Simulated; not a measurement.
# Sn7O15F: results and run times by method

The system is a supercell of composition Sn7O15F with a charge of −2 per cell. A run at the HSE06 level (23 atoms, 1×1×1 shifted k mesh) needed 56 s, on 8 threads of an Arm Neoverse V2, building on an earlier run.

Cell: 23 atoms, edges of 6.827, 6.827 and 6.476 Å, angles of 90°, 13.12 Å³ per atom. Single points with forces, computed with an electronic-structure code. Settings: a 1×1×1 shifted k mesh; spin-polarised; total moment held. Each run used 8 threads of an Arm Neoverse V2.
- PBE (plane waves to 550 eV with PAW (an earlier set)): 5.2 s; gap 0.29 eV, largest force 0.023 eV/Å, net moment 1.00 μB
- r²SCAN (plane waves to 500 eV with PAW (an earlier set)): 6.8 s; gap 0.47 eV, largest force 0.570 eV/Å, net moment 1.00 μB
- HSE06 (plane waves to 420 eV with PAW (an earlier set); started from an earlier run; also populations, field gradients and analysis of states): 56 s; gap 1.05 eV, largest force 1.463 eV/Å, net moment 1.00 μB

No ratio to PBE is drawn for r²SCAN or HSE06, since the runs differ in settings. At one k point in this cell, the results of HSE06 may be off.

The HSE06 run was launched with `dft run input.yaml --threads 8 --pin off --max-ram 18841MiB --backend cpu --events-out ev --progress --plain --runs-dir out`.

Times are wall-clock times, each measured once on a shared host, where other jobs can slow it. The times of the program are those of a development build of December 2026. With spin, its times can include a search for a lower state. Gaps lie between the cell's highest filled and lowest empty level on the k mesh. The 1×1×1 mesh is coarse, and a denser one would cost more. The results hold for the settings shown, and need not be converged.
